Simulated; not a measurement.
The cost of calculations on SnSi63C64

The system is a supercell of composition SnSi63C64. A run at the HSE06 level (128 atoms, 1×1×1 shifted k mesh) finished in 21 s, on one NVIDIA H100 GPU and 4 threads of an AMD EPYC 7R13 (Zen 3), building on an earlier run.

Cell: 128 atoms, edges of 12.388 Å, angles of 60°, 10.50 Å³ per atom. Single points with forces, computed with an electronic-structure code. Settings: no spin polarisation. Each run used one NVIDIA H100 GPU and 4 threads of an AMD EPYC 7R13 (Zen 3).

Method  Basis                         k mesh         Gap (eV)  Largest force (eV/Å)  Wall time  Notes
PBE     PAW (an earlier set), 420 eV  2×2×2 shifted  1.70      0.100                 11 s       started from an earlier run; also populations and analysis of states
r²SCAN  PAW (an earlier set), 500 eV  2×2×2 shifted  2.06      0.195                 5.8 s
HSE06   PAW (an earlier set), 420 eV  1×1×1 shifted  2.60      0.173                 21 s       started from an earlier run; also populations and analysis of states

No ratio to PBE is drawn for r²SCAN or HSE06, since the runs differ in settings.

Times are wall-clock times, each measured once on a host shared with other jobs, which makes it rough. Other jobs may have used the GPU too. The program was a development build of December 2026, and later builds may differ in speed. Gaps lie between the cell's highest filled and lowest empty level on the k mesh. Results belong to these settings; their convergence is not shown here.
